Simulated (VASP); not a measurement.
# MgAl2Sn2: results and run times by method

The system is a crystal of composition MgAl2Sn2. A relaxation of cell and atoms at the r²SCAN level (5 atoms, 7×7×4 k mesh) took 17 min in VASP, with 1 MPI rank on an Intel Xeon.

Starting cell: 5 atoms, space group P-3m1, edges of 4.466, 4.466 and 7.233 Å, angles of 90°, 90° and 120°, 24.99 Å³ per atom. Relaxation of cell and atoms, run with VASP 6.6.1. Settings: plane waves to 600 eV with PAW (Al, Mg, Sn_d); a 7×7×4 k mesh; no spin polarisation. r²SCAN took 17 min with 1 MPI rank on an Intel Xeon. Result: relaxed volume 24.20 Å³/atom, no gap.

The time of r²SCAN includes a first step with PBE, which took 58 s.

The cell is the same as at the start above. Single point with forces and stress, computed with VASP 6.6.1. Settings: plane waves to 520 eV with PAW (Al, Mg, Sn_d); a 6×6×2 k mesh; no spin polarisation. PBE took 44 s with 1 MPI rank on an Intel Xeon Platinum 8488C (Sapphire Rapids). Result: no gap, pressure −0.1 GPa, largest force 0.156 eV/Å.

Each step of the r²SCAN run was launched with `mpirun -np 1 vasp_std > vasp.out`.

Times are wall-clock times, each measured once on a shared host, where other jobs can slow it. The results hold for the settings shown, and need not be converged.
